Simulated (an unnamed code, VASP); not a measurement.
# Timings for Be2SO: PBE, G₀W₀@PBE and more

The system is a crystal of composition Be2SO. A run at the G₀W₀@PBE level (4 atoms, 6×6×4 k mesh) needed 5.7 min in the unnamed code, on 2 threads of an Intel Xeon Platinum 8175M (Skylake).

Cell: 4 atoms, space group P3m1, edges of 3.104, 3.104 and 5.048 Å, angles of 90°, 90° and 120°, 10.53 Å³ per atom. Single points, computed with the unnamed code. Settings: no spin polarisation.

| Method | Basis | k mesh | Gap (eV) | Pressure (GPa) | Largest force (eV/Å) | Wall time | Hardware | Notes |
| --- | --- | --- | --- | --- | --- | --- | --- | --- |
| PBE | PAW, 420 eV | 6×6×4 | 2.00 | 1.6 | 0.140 | 0.73 s | 4 threads, Arm Neoverse V2 | also forces, stress and fields on a grid |
| r²SCAN | PAW, 500 eV | 9×9×4 | 2.51 | 0.0 | 0.000 | 2.6 s | 2 threads, Arm Neoverse V2 | also forces and stress |
| HSE06 | PAW, 420 eV | 6×6×4 | 3.08 | −1.2 | 0.056 | 21 s | 4 threads, Arm Neoverse V1 | also forces, stress and bands on a path |
| G₀W₀@HSE06 | PAW, 420 eV | 6×6×4 | 4.14 | – | – | 2.5 min | 2 threads, Intel Xeon Platinum 8175M (Skylake) | 158 empty bands; screening to 140 eV; contour deformation |
| G₀W₀@LDA | PAW, 420 eV | 6×6×4 | 3.56 | – | – | 81 s | 2 threads, Intel Xeon Platinum 8175M (Skylake) | 158 empty bands; screening to 140 eV; contour deformation |
| G₀W₀@PBE | PAW, 420 eV | 6×6×4 | 3.73 | – | – | 5.7 min | 2 threads, Intel Xeon Platinum 8175M (Skylake) | 291 empty bands; screening to 210 eV; contour deformation |

No ratio to PBE is drawn for the higher levels, since the runs differ in hardware and settings. The gap is 1.08 eV wider with HSE06 than with PBE. The 4.14 eV of G₀W₀@HSE06 is a quasiparticle gap; its starting point has 3.08 eV.

Another cell: 4 atoms, space group P3m1, edges of 2.961, 2.961 and 5.048 Å, angles of 90°, 90° and 120°, 9.58 Å³ per atom. Single points with forces and stress, run with VASP 6.6.1. Settings: plane waves to 520 eV with PAW (Be, O, S); no spin polarisation.

| Method | k mesh | Gap (eV) | Pressure (GPa) | Largest force (eV/Å) |
| --- | --- | --- | --- | --- |
| PBE | 12×12×6 | 1.64 | 15.5 | 0.148 |
| r²SCAN | 12×12×6 | 2.12 | 14.5 | 0.015 |
| HSE06 | 6×6×4 | 2.68 | 12.7 | 0.043 |

From PBE to r²SCAN the gap goes from 1.64 to 2.12 eV.

The G₀W₀@PBE run was launched with `dft run input.yaml --threads 2 --pin off --max-ram 3686MiB --backend cpu --events-out ev --progress --plain --runs-dir out`.

Each time is the wall time of a single run on a host shared with other jobs, which makes it rough. The times of the unnamed code are those of a development build of December 2026. Gaps are read on the k mesh, which can miss the band edges. The results hold for the settings shown, and need not be converged.
